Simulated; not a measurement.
# What PBEsol and HSE06 cost for Mg24SiF47

The system is a supercell of composition Mg24SiF47 with a charge of −2 per cell. A run at the HSE06 level (72 atoms, 1×1×1 shifted k mesh) needed 24 s, on one NVIDIA GB200 GPU and 8 threads of an Arm Neoverse V2. Every run below took under a minute.

Cell: 72 atoms, edges of 9.277, 9.277 and 9.187 Å, angles of 90°, 10.98 Å³ per atom. Single point with forces, populations and analysis of states, computed with an electronic-structure code. Settings: plane waves to 420 eV with PAW; a 1×1×1 shifted k mesh; spin-polarised; symmetry off. HSE06 took 24 s on one NVIDIA GB200 GPU and 8 threads of an Arm Neoverse V2. Result: gap 1.98 eV, largest force 0.118 eV/Å, net moment 1.00 μB.

Starting cell: 72 atoms, edges of 9.277, 9.277 and 9.187 Å, angles of 90°, 10.98 Å³ per atom. Its atoms' positions may differ from those above. Relaxation of the atoms, computed with an electronic-structure code. Further output: populations. Settings: plane waves to 420 eV with PAW; a 1×1×1 shifted k mesh; spin-polarised; symmetry off. PBEsol took 12 s on one NVIDIA GB200 GPU and 8 threads of an Arm Neoverse V2. Result: gap 0.81 eV, net moment 1.00 μB.

The HSE06 run was launched with `dft run in.yaml --threads 8 --pin off --max-ram 118750MiB --runs-dir r --events-out ev --progress --plain --backend cuda --devices 0, --max-vram 170GiB`.

Each time is the wall time of a single run on a shared host, where other jobs can slow it. Other jobs may have used the GPU too. The program was a development build of December 2026, and later builds may differ in speed. With spin, its times can include a search for a lower state. Gaps lie between the cell's highest filled and lowest empty level on the k mesh. Results belong to these settings; their convergence is not shown here.
